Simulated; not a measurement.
How long does RPA@PBE take for C14H10N2O4W?

C14H10N2O4W has 31 atoms, and is taken here as neutral and with spin multiplicity 3, which need not be its ground state. A run at the RPA@PBE/def2-SVP level (362 basis functions) needed 11 s, on one NVIDIA H100 GPU and 2 threads of an AMD EPYC 7R13 (Zen 3), building on an earlier run.

Neighbour distances include: W–N 2.20 to 2.25 Å, W–C 2.04 to 2.11 Å, C–O 1.16 to 1.17 Å, C–N 1.35 to 1.37 Å. Single points, run with an electronic-structure code. Settings: unrestricted; no search from other starts; core potential; started from an earlier run. Hardware for each run: one NVIDIA H100 GPU and 2 threads of an AMD EPYC 7R13 (Zen 3).

Method     Basis                      Energy (hartree)  Correlation energy (hartree)  Wall time  Notes
PBE-D4     def2-TZVP (720 functions)  −1016.43042       –                             8.0 s      density fitting
revPBE-D4  def2-TZVP (720 functions)  −1017.38452       –                             12 s       density fitting
r²SCAN-D4  def2-TZVP (720 functions)  −1016.98756       –                             9.5 s      density fitting
LC-ωPBE    def2-TZVP (720 functions)  −1016.71326       –                             11 s       density fitting
PBE0-D4    def2-TZVP (720 functions)  −1016.35988       –                             7.0 s      density fitting
ωB97X-V    def2-TZVP (720 functions)  −1017.07379       –                             19 s       density fitting
MP2        def2-SVP (362 functions)   −1013.12615       −3.14307                      6.5 s      20 frozen orbitals
RPA@PBE    def2-SVP (362 functions)   −1014.58525       −4.83533                      11 s       20 frozen orbitals

No ratio to PBE-D4/def2-TZVP is drawn for the higher levels, because of different settings or a start from an earlier run. ⟨S²⟩ of the unrestricted determinant reaches 3.09, against 2.00 for a pure spin state.

The RPA@PBE/def2-SVP run was launched with:
    dft run in.yaml --threads 2 --pin off --events-out ev --progress --plain --max-ram 20480MiB --backend cuda --devices 0, --max-vram 18GiB

Each time is the wall time of a single run on a host shared with other jobs, which makes it rough. Other jobs may have used the GPU too. The program was a development build of December 2026, and later builds may differ in speed. Results belong to these settings; their convergence is not shown here.
